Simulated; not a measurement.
# How long does CCSD(T) take for C2H8AlBO5?

C2H8AlBO5 has 17 atoms, and is taken here as neutral and with spin multiplicity 1. A run at the CCSD(T)/def2-TZVPP level finished in 22 s, on one NVIDIA H100 GPU and 2 threads of an AMD EPYC 7R13 (Zen 3). Every run below took under a minute.

Neighbour distances include: Al–O 1.71 to 1.96 Å, Al–B 2.31 Å, C–O 1.41 to 1.42 Å, B–O 1.33 to 1.44 Å. Single points, run with an electronic-structure code. Settings: def2-TZVPP.

| Method | Energy (hartree) | Dipole (D) | Wall time | Hardware | Notes |
| --- | --- | --- | --- | --- | --- |
| LDA | −720.22520 | 2.57 | 15 s | 8 threads, Intel Xeon at 2.5 GHz (Skylake/Cascade Lake) | also forces |
| PBE-D4 | −724.29781 | 2.55 | 21 s | 8 threads, Intel Xeon at 2.5 GHz (Skylake/Cascade Lake) | also forces |
| B97M-V | −724.81462 | 2.56 | 49 s | 8 threads, Intel Xeon at 2.5 GHz (Skylake/Cascade Lake) | also forces |
| r²SCAN-D4 | −724.70997 | 2.61 | 29 s | 8 threads, Intel Xeon at 2.5 GHz (Skylake/Cascade Lake) | also forces |
| B3LYP-D4 | −725.03087 | 2.64 | 34 s | 8 threads, Intel Xeon at 2.5 GHz (Skylake/Cascade Lake) | also forces |
| PBE0-D4 | −724.33741 | 2.63 | 31 s | 8 threads, Intel Xeon at 2.5 GHz (Skylake/Cascade Lake) | also forces |
| ωB97M-V | −724.80896 | 2.65 | 45 s | 8 threads, Intel Xeon at 2.5 GHz (Skylake/Cascade Lake) | also forces |
| B2PLYP | −724.53101 | – | 40 s | 8 threads, Intel Xeon at 2.5 GHz (Skylake/Cascade Lake) |  |
| MP2 | −723.57414 | – | 38 s | 8 threads, Intel Xeon at 2.5 GHz (Skylake/Cascade Lake) |  |
| CCSD(T) | −723.67265 | – | 22 s | 1 × NVIDIA H100 + 2 threads, AMD EPYC 7R13 (Zen 3) |  |

At the same numerical settings on the same kind of machine, ωB97M-V took about as long as B97M-V. No ratio to B97M-V is drawn for B2PLYP, MP2 or CCSD(T), since the runs differ in hardware or settings.

The MP2 run was launched with `dft run input.yaml --threads 8 --pin off --max-ram 18432MiB --backend cpu --events-out ev --progress --plain --runs-dir out`.

Times are wall-clock times, each measured once on a shared host, where other jobs can slow it. Other jobs may have used the GPU too. The times of the program are those of a development build of December 2026. Unless noted, its times include a search for a lower state from other starts. Results belong to these settings; their convergence is not shown here.
